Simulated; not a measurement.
# C2H8N2Zn at 11 levels of theory: results, times and hardware

C2H8N2Zn (SMILES C[N](C)[Zn][NH2]) has 13 atoms, and is taken here as neutral and with spin multiplicity 1. A run at the CCSD(T)/def2-TZVPP level (300 basis functions) needed 28 min, on 4 threads of an Arm Neoverse V1.

Neighbour distances: Zn–N 1.80 to 1.81 Å, C–N 1.44 Å, N–H 1.01 Å, C–H 1.09 to 1.10 Å. Single points, computed with an electronic-structure code. Each run used 4 threads of an Arm Neoverse V1.

| Method | Basis | Energy (hartree) | Correlation energy (hartree) | HOMO–LUMO gap (eV) | Dipole (D) | Wall time | Notes |
| --- | --- | --- | --- | --- | --- | --- | --- |
| LDA | def2-TZVPP (300 functions) | −1965.45148 | – | 3.35 | – | 3.1 s |  |
| revPBE-D4 | def2-TZVPP (300 functions) | −1969.84968 | – | 3.40 | – | 4.1 s |  |
| B97M-V | def2-TZVPP (300 functions) | −1969.62489 | – | 3.67 | – | 18 s |  |
| r²SCAN-D4 | def2-TZVPP (300 functions) | −1969.87748 | – | 3.92 | 0.83 | 9.0 s | also forces |
| HSE06-D4 | def2-TZVPP (300 functions) | −1969.51836 | – | 4.63 | – | 8.0 s |  |
| LC-ωPBE | def2-TZVPP (300 functions) | −1969.66126 | – | 10.10 | – | 6.0 s |  |
| PBE0-D4 | def2-TZVPP (300 functions) | −1969.53131 | – | 5.40 | – | 6.5 s |  |
| B2PLYP | def2-TZVPP (300 functions) | −1969.55849 | – | – | – | 13 s | 13 frozen orbitals |
| MP2 | def2-QZVPP (568 functions) | −1968.59841 | −1.39179 | – | – | 50 s | 13 frozen orbitals |
| RPA@PBE | def2-TZVPP (300 functions) | −1969.00185 | −1.92798 | – | – | 12 s | 13 frozen orbitals |
| CCSD(T) | def2-TZVPP (300 functions) | −1968.49068 | −1.33594 | – | – | 28 min | 13 frozen orbitals |

At the same numerical settings on the same kind of machine, B2PLYP/def2-TZVPP took about 4.0 times as long as LDA/def2-TZVPP, RPA@PBE/def2-TZVPP about 3.9 times and CCSD(T)/def2-TZVPP about 530 times. No ratio to LDA/def2-TZVPP is drawn for r²SCAN-D4/def2-TZVPP or MP2/def2-QZVPP, since the runs differ in settings.

The CCSD(T)/def2-TZVPP run was launched with `dft run in.yaml --threads 4 --pin off --events-out ev --progress --plain --max-ram 11315MiB`.

Each time is the wall time of a single run on a host shared with other jobs, which makes it rough. The times of the program are those of a development build of December 2026. Unless noted, its times include a search for a lower state from other starts. Results belong to these settings; their convergence is not shown here.
